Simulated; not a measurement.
# Timings for Cu2As2O7: PBE and r²SCAN

The system is a periodic cell of composition Cu2As2O7. A relaxation of cell and atoms at the r²SCAN level (22 atoms, 4×4×2 k mesh) finished in 2.5 min, on 6 threads of an Arm Neoverse V1. Every run below took under five minutes.

Starting cell: 22 atoms, space group C2/c, edges of 5.489, 5.489 and 9.780 Å, angles of 103.7°, 103.7° and 97.5°, 12.40 Å³ per atom. Relaxation of cell and atoms, computed with an electronic-structure code. Settings: plane waves to 500 eV with PAW (an earlier set); a 4×4×2 k mesh; no spin polarisation. r²SCAN took 2.5 min on 6 threads of an Arm Neoverse V1. Result: relaxed volume 12.63 Å³/atom, no gap.

The cell is the same as at the start above. Single point with forces, stress, populations and fields on a grid, computed with an electronic-structure code. Settings: plane waves to 420 eV with PAW; an 8×8×4 k mesh; spin-polarised. PBE took 2.0 min on 4 threads of an Intel Xeon Platinum 8488C (Sapphire Rapids). Result: no gap, pressure 8.6 GPa, largest force 1.199 eV/Å, net moment 3.81 μB.

The forces show that the atoms are well away from equilibrium.

The r²SCAN run was launched with `dft run input.yaml --threads 6 --pin off --max-ram 14336MiB --backend cpu --events-out ev --progress --plain --runs-dir out`.

Times are wall-clock times, each measured once on a host shared with other jobs, which makes it rough. The times of the program are those of a development build of December 2026. With spin, its times can include a search for a lower state. The results hold for the settings shown, and need not be converged.
